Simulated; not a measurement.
# AlSiH3Cl at 9 levels of theory: results, times and hardware

AlSiH3Cl (SMILES [SiH2][AlH][Cl]) has 6 atoms, and is taken here as neutral and with spin multiplicity 2. A run at the CCSD(T)/def2-TZVPP level (168 basis functions) took 73 s, on 2 threads of an Arm Neoverse V2. Every run below took under five minutes.

Neighbour distances: Al–Cl 2.10 Å, Al–Si 2.37 Å, Si–H 1.48 Å, Al–H 1.58 Å. Single points, computed with an electronic-structure code. Settings: def2-TZVPP (168 functions); unrestricted. Hardware for each run: 2 threads of an Arm Neoverse V2.

| Method | Energy (hartree) | Correlation energy (hartree) | Wall time | Notes |
| --- | --- | --- | --- | --- |
| PBE-D4 | −993.49752 | – | 3.2 s |  |
| r²SCAN-D4 | −993.89205 | – | 8.0 s |  |
| B3LYP-D4 | −994.04301 | – | 4.8 s |  |
| PBE0-D4 | −993.58863 | – | 4.8 s |  |
| ωB97M-V | −993.90091 | – | 14 s |  |
| CCSD(T) | −992.59644 | −0.43329 | 73 s | 15 frozen orbitals |

No ratio to PBE-D4 is drawn for the higher levels, because of different settings or searches for a lower state.

Another geometry was used too. Neighbour distances: Al–Cl 2.11 Å, Al–Si 2.37 Å, Si–H 1.49 Å, Al–H 1.58 Å. Single points, run with an electronic-structure code. Settings: def2-TZVP (129 functions); unrestricted. Each one ran with 1 thread of an Arm Neoverse V1.

| Method | Energy (hartree) | Correlation energy (hartree) | Wall time | Notes |
| --- | --- | --- | --- | --- |
| PBE | −993.49205 | – | 5.4 s |  |
| HF | −992.16231 | – | 3.3 s |  |
| MP2 | −992.51602 | −0.35370 | 3.3 s | 15 frozen orbitals |

No ratio to PBE is drawn for MP2, because of searches for a lower state.

The CCSD(T)/def2-TZVPP run was launched with `dft run in.yaml --threads 2 --pin off --events-out ev --progress --plain --max-ram 4352MiB`.

Times are wall-clock times, each measured once on a host shared with other jobs, which makes it rough. The program was a development build of December 2026, and later builds may differ in speed. Unless noted, its times include a search for a lower state from other starts. The results hold for the settings shown, and need not be converged.
